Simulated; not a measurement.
Si16C15Te: results and run times by method

The system is a supercell of composition Si16C15Te with a charge of +1 per cell. A run at the HSE06 level (32 atoms, 1×1×1 shifted k mesh) needed 27 s, on 8 threads of an Arm Neoverse V2, building on an earlier run. Every run below took under a minute.

Cell: 32 atoms, edges of 7.586 Å, angles of 109.5°, 10.50 Å³ per atom. Single points with forces, run with an electronic-structure code. Settings: a 1×1×1 shifted k mesh; spin-polarised; total moment held. Each one ran with 8 threads of an Arm Neoverse V2.

Method  Basis                         Gap (eV)  Largest force (eV/Å)  Net moment (μB)  Wall time  Notes
PBE     PAW (an earlier set), 550 eV  0.82      0.012                 1.00             4.2 s
r²SCAN  PAW (an earlier set), 500 eV  1.33      0.209                 1.00             7.5 s
HSE06   PAW (an earlier set), 420 eV  –         0.145                 –                27 s       started from an earlier run; also populations, field gradients and analysis of states

No ratio to PBE is drawn for r²SCAN or HSE06, since the runs differ in settings. At one k point in this cell, the results of HSE06 may be off.

The HSE06 run was launched with:
    dft run input.yaml --threads 8 --pin off --max-ram 18841MiB --backend cpu --events-out ev --progress --plain --runs-dir out

Each time is the wall time of a single run on a host shared with other jobs, which makes it rough. The times of the program are those of a development build of December 2026. With spin, its times can include a search for a lower state. Gaps lie between the cell's highest filled and lowest empty level on the k mesh. The 1×1×1 mesh is coarse, and a denser one would cost more. The results hold for the settings shown, and need not be converged.
